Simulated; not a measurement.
# Timings for C4H4FNS: r²SCAN, CCSD(T) and more

C4H4FNS (SMILES Fc1cc(S)c[nH]1) has 11 atoms, and is taken here as neutral and with spin multiplicity 1. A run at the CCSD(T)/def2-SVP level (122 basis functions) needed 32 s, on 2 threads of an Arm Neoverse V1. Every run below took under a minute.

Neighbour distances include: C–S 1.77 Å, C–F 1.33 Å, C–N 1.37 to 1.38 Å, C–C 1.38 to 1.44 Å. Single points, run with an electronic-structure code. Hardware for each run: 2 threads of an Arm Neoverse V1.

| Method | Basis | Energy (hartree) | Correlation energy (hartree) | Wall time | Notes |
| --- | --- | --- | --- | --- | --- |
| MP2 | def2-TZVPP (284 functions) | −706.57401 | −1.25682 | 17 s | 11 frozen orbitals |
| CCSD(T) | def2-SVP (122 functions) | −705.89956 | −1.07593 | 32 s | 11 frozen orbitals |

No cost ratio is given, since the runs differ in settings.

Another geometry was used too. Neighbour distances include: C–S 1.76 Å, C–F 1.34 Å, C–N 1.35 to 1.37 Å, C–C 1.36 to 1.42 Å. Single point, computed with an electronic-structure code. Settings: def2-SVP (122 functions); no search from other starts. r²SCAN-D4 took 3.3 s on 2 threads of an Arm Neoverse V1. Result: energy −707.05248 hartree, HOMO–LUMO gap 5.06 eV.

The CCSD(T)/def2-SVP run was launched with `dft run input.yaml --threads 2 --pin off --max-ram 5220MiB --events-out events.jsonl --progress --plain --runs-dir runs`.

Times are wall-clock times, each measured once on a host shared with other jobs, which makes it rough. The times of the program are those of a development build of December 2026. Unless noted, its times include a search for a lower state from other starts. The results hold for the settings shown, and need not be converged.
